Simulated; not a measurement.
# What PBE and B3LYP cost for SiH2SCl

SiH2SCl (SMILES S[SiH-]Cl) has 5 atoms, and is taken here with a charge of −1 and with spin multiplicity 1. A geometry optimisation at the B3LYP/def2-SVP level (64 basis functions) finished in 11 s, on 1 thread of an Arm Neoverse V2.

Neighbour distances at the start: Si–Cl 2.23 Å, Si–S 2.25 Å, S–H 1.33 Å, Si–H 1.48 Å. Geometry optimisations, computed with an electronic-structure code. Settings: def2-SVP (64 functions). Each run used 1 thread of an Arm Neoverse V2.

| Method | Energy (hartree) | Wall time |
| --- | --- | --- |
| PBE-D4 | −1148.31143 | 8.7 s |
| B3LYP | −1148.86951 | 11 s |

No ratio is drawn from the two times, since the runs differ in settings.

The B3LYP run was launched with `dft run input.yaml --threads 1 --pin off --max-ram 2048MiB --backend cpu --events-out ev --progress --plain --runs-dir out`.

Times are wall-clock times, each measured once on a shared host, where other jobs can slow it. The program was a development build of December 2026, and later builds may differ in speed. Unless noted, its times include a search for a lower state from other starts. Results belong to these settings; their convergence is not shown here.
